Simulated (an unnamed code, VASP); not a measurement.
# How long does r²SCAN take for OsSbSe?

The system is a crystal of composition OsSbSe. A relaxation of cell and atoms at the r²SCAN+rVV10 level (6 atoms, 6×6×6 k mesh) needed 3.3 min in the unnamed code, on 2 threads of an AMD EPYC 7R13 (Zen 3).

Starting cell: 6 atoms, space group R-3m, edges of 7.465 Å, angles of 34.1°, 19.48 Å³ per atom. Relaxation of cell and atoms, run with the unnamed code. Further output: fields on a grid. Settings: plane waves to 500 eV with PAW; a 6×6×6 k mesh; no spin polarisation. r²SCAN+rVV10 took 3.3 min on 2 threads of an AMD EPYC 7R13 (Zen 3). Result: relaxed volume 21.36 Å³/atom, no gap.

The cell is the same as at the start above. Single point with forces, stress and fields on a grid, computed with VASP 6.6.1. Settings: plane waves to 600 eV with PAW (Os, Sb, Se); a 6×6×6 k mesh; no spin polarisation; PBEsol with 1 MPI rank on an Intel Xeon. Result: no gap, pressure 0.2 GPa, largest force 0.024 eV/Å.

The r²SCAN+rVV10 run was launched with `dft run input.yaml --threads 2 --pin off --max-ram 29491MiB --backend cpu --events-out ev --progress --plain --runs-dir out`.

Each time is the wall time of a single run on a host shared with other jobs, which makes it rough. The unnamed code was a development build of December 2026, and later builds may differ in speed. The results hold for the settings shown, and need not be converged.
